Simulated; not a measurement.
# Timings for Li16Nb15RuO47: PBE, HSE06 and more

The system is a supercell of composition Li16Nb15RuO47 with a charge of +1 per cell. A run at the HSE06 level (79 atoms, 1×1×1 k mesh) took 4.9 min, on 8 threads of an Intel Xeon Platinum 8259CL (Cascade Lake), building on an earlier run. Every run below took under ten minutes.

Cell: 79 atoms, edges of 11.101 Å, angles of 55.7°, 11.04 Å³ per atom. Single points with forces, run with an electronic-structure code. Settings: a 1×1×1 k mesh; spin-polarised; total moment held. Each run used 8 threads of an Intel Xeon Platinum 8259CL (Cascade Lake).
- PBE (plane waves to 420 eV with PAW (an earlier set); started from an earlier run): 7.7 s; gap 0.53 eV, largest force 0.007 eV/Å, net moment 2.00 μB
- r²SCAN (plane waves to 500 eV with PAW (an earlier set)): 45 s; gap 0.96 eV, largest force 0.211 eV/Å, net moment 2.00 μB
- HSE06 (plane waves to 420 eV with PAW (an earlier set); started from an earlier run; also populations, field gradients and analysis of states): 4.9 min; gap 2.35 eV, largest force 0.585 eV/Å, net moment 2.00 μB

No ratio to PBE is drawn for r²SCAN or HSE06, since the runs differ in settings. From PBE to HSE06 the gap goes from 0.53 to 2.35 eV.

The HSE06 run was launched with `dft run input.yaml --threads 8 --pin off --max-ram 18841MiB --backend cpu --events-out ev --progress --plain --runs-dir out`.

Each time is the wall time of a single run on a host shared with other jobs, which makes it rough. The times of the program are those of a development build of December 2026. With spin, its times can include a search for a lower state. Gaps lie between the cell's highest filled and lowest empty level on the k mesh. The 1×1×1 mesh is coarse, and a denser one would cost more. The results hold for the settings shown, and need not be converged.
